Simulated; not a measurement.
# The cost of calculations on SiSbH3F

SiSbH3F has 6 atoms, and is taken here with a charge of −1 and with spin multiplicity 1. A run at the r²SCAN-D4/def2-SVPD level (103 basis functions) needed 6.3 s, on 1 thread of an AMD EPYC (Zen 3).

Neighbour distances: Si–Sb 2.45 Å, Si–F 1.79 Å. No bond of normal length joins SiSbF, H, H and H, which come within 0.87 Å. Single points, computed with an electronic-structure code. Each run used 1 thread of an AMD EPYC (Zen 3).

| Method | Basis | Energy (hartree) | HOMO–LUMO gap (eV) | Wall time | Notes |
| --- | --- | --- | --- | --- | --- |
| r²SCAN-D4 | def2-SVPD (103 functions) | −631.26302 | 2.40 | 6.3 s | no search from other starts; core potential |
| HF | STO-3G (44 functions) | −6636.45715 | – | 1.2 s |  |

No cost ratio is given, since the runs differ in settings.

The r²SCAN-D4/def2-SVPD run was launched with `dft run input.yaml --threads 1 --pin off --max-ram 2610MiB --events-out events.jsonl --progress --plain --runs-dir runs`.

Each time is the wall time of a single run on a shared host, where other jobs can slow it. The program was a development build of December 2026, and later builds may differ in speed. Unless noted, its times include a search for a lower state from other starts. The results hold for the settings shown, and need not be converged.
